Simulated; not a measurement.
# C2H6ClLiSi: results and run times by method

C2H6ClLiSi has 11 atoms, and is taken here as neutral and with spin multiplicity 1. A run at the r²SCAN-D4/def2-SVP level (103 basis functions) took 2.5 s, on 2 threads of an Arm Neoverse V1. Every run below took under ten seconds.

Neighbour distances include: Si–Cl 2.05 Å, Si–C 1.91 Å, Li–Cl 2.34 Å, Li–Si 2.53 Å. Single points, computed with an electronic-structure code. Each one ran with 2 threads of an Arm Neoverse V1.
- r²SCAN-D4 (def2-SVP, 103 functions; no search from other starts): 2.5 s; energy −836.56754 hartree
- HF (STO-3G, 39 functions): 0.18 s; energy −825.82608 hartree

No ratio is drawn from the two times, since the runs differ in settings.

The r²SCAN-D4/def2-SVP run was launched with `dft run input.yaml --threads 2 --pin off --max-ram 4350MiB --events-out events.jsonl --progress --plain --runs-dir runs`.

Times are wall-clock times, each measured once on a shared host, where other jobs can slow it. The times of the program are those of a development build of December 2026. Unless noted, its times include a search for a lower state from other starts. Results belong to these settings; their convergence is not shown here.
